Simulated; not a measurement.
# What MP2 and CCSD(T) cost for GaAlSiH5OF

GaAlSiH5OF has 10 atoms, and is taken here as neutral and with spin multiplicity 1. A run at the CCSD(T)/def2-SVP level (121 basis functions) took 19 s, on 2 threads of an Intel Xeon Platinum 8375C (Ice Lake). Every run below took under a minute.

Neighbour distances include: Ga–F 2.12 Å, Ga–O 2.07 Å, Al–Si 2.45 Å, Al–F 1.81 Å. Single points, run with an electronic-structure code. Hardware for each run: 2 threads of an Intel Xeon Platinum 8375C (Ice Lake).
- MP2 (def2-TZVPP, 264 functions; 21 frozen orbitals): 13 s; energy −2632.48313 hartree, correlation energy −0.91324 hartree
- CCSD(T) (def2-SVP, 121 functions; 21 frozen orbitals): 19 s; energy −2631.71479 hartree, correlation energy −0.79773 hartree

No ratio is drawn from the two times, since the runs differ in settings.

The CCSD(T)/def2-SVP run was launched with `dft run input.yaml --threads 2 --pin off --max-ram 4350MiB --events-out events.jsonl --progress --plain --runs-dir runs`.

Times are wall-clock times, each measured once on a host shared with other jobs, which makes it rough. The times of the program are those of a development build of December 2026. Unless noted, its times include a search for a lower state from other starts. The results hold for the settings shown, and need not be converged.
